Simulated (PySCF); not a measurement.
# How long does B3LYP take for C5H7NdS2?

C5H7NdS2 has 15 atoms, and is taken here as neutral and with spin multiplicity 1. A run at the B3LYP level (174 basis functions) took 13 s in PySCF, on 4 threads of an Arm Neoverse V1, building on an earlier run.

Neighbour distances include: Nd–S 2.66 to 2.68 Å, Nd–C 2.70 to 2.73 Å, C–C 1.41 to 1.42 Å, S–H 1.35 to 1.36 Å. Single points with forces, computed with PySCF 2.14.0. Settings: Nd lcecp-1-SVP with ECP49, C def2-SVP, H def2-SVP, S def2-SVP (174 functions); density fitting; 3 f electrons in the core, outside the multiplicity; started from an earlier run. Each run used 4 threads of an Arm Neoverse V1.

| Method | Energy (hartree) | HOMO–LUMO gap (eV) | Dipole (D) | Wall time |
| --- | --- | --- | --- | --- |
| B3LYP | −1024.84474 | 4.26 | 1.30 | 13 s |
| TPSSh | −1024.86584 | 3.97 | 1.37 | 19 s |

No ratio is drawn from the two times, because of a start from an earlier run.

The B3LYP run was launched with `OMP_NUM_THREADS=4 python run.py`.

Times are wall-clock times, each measured once on a shared host, where other jobs can slow it. The results hold for the settings shown, and need not be converged.
